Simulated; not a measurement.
# How long does HSE06 take for Mg4Te3S?

The system is a crystal of composition Mg4Te3S. A run at the HSE06 level (8 atoms, 4×2×2 k mesh) needed 2.0 min, on 4 threads of an Arm Neoverse V1.

Cell: 8 atoms, space group Pmm2, edges of 4.427, 8.916 and 6.204 Å, angles of 90°, 30.61 Å³ per atom. Single points with forces, stress and bands on a path, run with an electronic-structure code. Settings: no spin polarisation. Hardware for each run: 4 threads of an Arm Neoverse V1.

| Method | Basis | k mesh | Gap (eV) | Pressure (GPa) | Largest force (eV/Å) | Wall time | Notes |
| --- | --- | --- | --- | --- | --- | --- | --- |
| PBE | PAW, 420 eV | 6×4×4 | 1.86 | 0.8 | 0.028 | 30 s |  |
| r²SCAN | PAW, 500 eV | 6×4×4 | 2.38 | 0.0 | 0.001 | 34 s | also fields on a grid |
| HSE06 | PAW, 420 eV | 4×2×2 | 2.65 | 0.0 | 0.009 | 2.0 min |  |
| PBE0 | PAW, 420 eV | 4×2×2 | 3.31 | 0.0 | 0.006 | 2.1 min | also fields on a grid |

No ratio to PBE is drawn for r²SCAN, HSE06 or PBE0, since the runs differ in settings.

Starting cell: 8 atoms, space group Pmm2, edges of 4.454, 8.970 and 6.248 Å, angles of 90°, 31.20 Å³ per atom. Relaxation of cell and atoms, computed with an electronic-structure code. Settings: plane waves to 500 eV with PAW; a 6×4×4 k mesh; no spin polarisation. r²SCAN took 93 s on 4 threads of an Arm Neoverse V1. Result: relaxed volume 30.61 Å³/atom, gap 2.38 eV.

The HSE06 run was launched with `dft run input.yaml --threads 4 --pin off --max-ram 5529MiB --backend cpu --events-out ev --progress --plain --runs-dir out`.

Each time is the wall time of a single run on a host shared with other jobs, which makes it rough. The program was a development build of December 2026, and later builds may differ in speed. Gaps are read on the k mesh, which can miss the band edges. The results hold for the settings shown, and need not be converged.
